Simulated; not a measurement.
# Timings for C3H6BrF: r²SCAN and B97

C3H6BrF (SMILES CC(F)CBr) has 11 atoms, and is taken here as neutral and with spin multiplicity 3, which need not be its ground state. A run at the B97/def2-SVP level (118 basis functions) took 5.5 s, on 4 threads of an AMD EPYC 9R45 (Zen 5). Every run below took under ten seconds.

Neighbour distances: C–Br 1.94 Å, C–F 1.39 Å, C–C 1.51 Å, C–H 1.09 Å. Single point, computed with an electronic-structure code. Settings: def2-SVP (118 functions); unrestricted; density fitting. B97 took 5.5 s on 4 threads of an AMD EPYC 9R45 (Zen 5). Result: energy −2791.03905 hartree.

Another geometry was used too. Neighbour distances: C–Br 1.94 Å, C–F 1.39 Å, C–C 1.52 Å, C–H 1.09 to 1.10 Å. Single point, computed with an electronic-structure code. Settings: def2-SVP (118 functions); unrestricted; no search from other starts. r²SCAN-D4 took 9.6 s on 2 threads of an Arm Neoverse V1. Result: energy −2791.11703 hartree.

The B97 run was launched with `dft run in.yaml --threads 4 --pin off --events-out ev --progress --plain --max-ram 10444MiB`.

Times are wall-clock times, each measured once on a host shared with other jobs, which makes it rough. The times of the program are those of a development build of December 2026. Unless noted, its times include a search for a lower state from other starts. Results belong to these settings; their convergence is not shown here.
